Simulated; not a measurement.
# C2H6FNS at 8 levels of theory: results, times and hardware

C2H6FNS (SMILES NCSCF) has 11 atoms, and is taken here as neutral and with spin multiplicity 1. A run at the CCSD(T)/def2-TZVPP level (250 basis functions) took 2.0 min, on 4 threads of an Arm Neoverse V2. Every run below took under five minutes.

Neighbour distances include: C–S 1.78 to 1.82 Å, C–F 1.38 Å, C–N 1.44 Å, N–H 1.01 Å. Single points, computed with an electronic-structure code. Each one ran with 4 threads of an Arm Neoverse V2.

| Method | Basis | Energy (hartree) | Correlation energy (hartree) | HOMO–LUMO gap (eV) | Dipole (D) | Wall time | Notes |
| --- | --- | --- | --- | --- | --- | --- | --- |
| PBE-D4 | def2-TZVPP (250 functions) | −632.27411 | – | 5.13 | 2.05 | 1.9 s | also forces |
| r²SCAN-D4 | def2-TZVPP (250 functions) | −632.55776 | – | 5.77 | 2.13 | 3.4 s | also forces |
| PBE0-D4 | def2-TZVPP (250 functions) | −632.31834 | – | 7.36 | – | 2.1 s |  |
| ωB97M-V | def2-TZVPP (250 functions) | −632.59382 | – | 11.26 | 2.08 | 8.0 s | also forces |
| ωB97X-V | def2-TZVPP (250 functions) | −632.57143 | – | 11.79 | – | 5.5 s |  |
| B2PLYP | def2-TZVPP (250 functions) | −632.40544 | – | – | – | 3.9 s | 9 frozen orbitals |
| MP2 | def2-QZVPP (478 functions) | −631.82110 | −1.06264 | – | – | 15 s | 9 frozen orbitals |
| CCSD(T) | def2-TZVPP (250 functions) | −631.80192 | −1.06579 | – | – | 2.0 min | 9 frozen orbitals |

With matching settings and hardware, r²SCAN-D4/def2-TZVPP took about 1.8 times as long as PBE-D4/def2-TZVPP, and ωB97M-V/def2-TZVPP about 4.3 times. No ratio to PBE-D4/def2-TZVPP is drawn for the other higher levels, since the runs differ in settings.

The CCSD(T)/def2-TZVPP run was launched with `dft run in.yaml --threads 4 --pin off --events-out ev --progress --plain --max-ram 10444MiB`.

Each time is the wall time of a single run on a shared host, where other jobs can slow it. The program was a development build of December 2026, and later builds may differ in speed. Unless noted, its times include a search for a lower state from other starts. The results hold for the settings shown, and need not be converged.
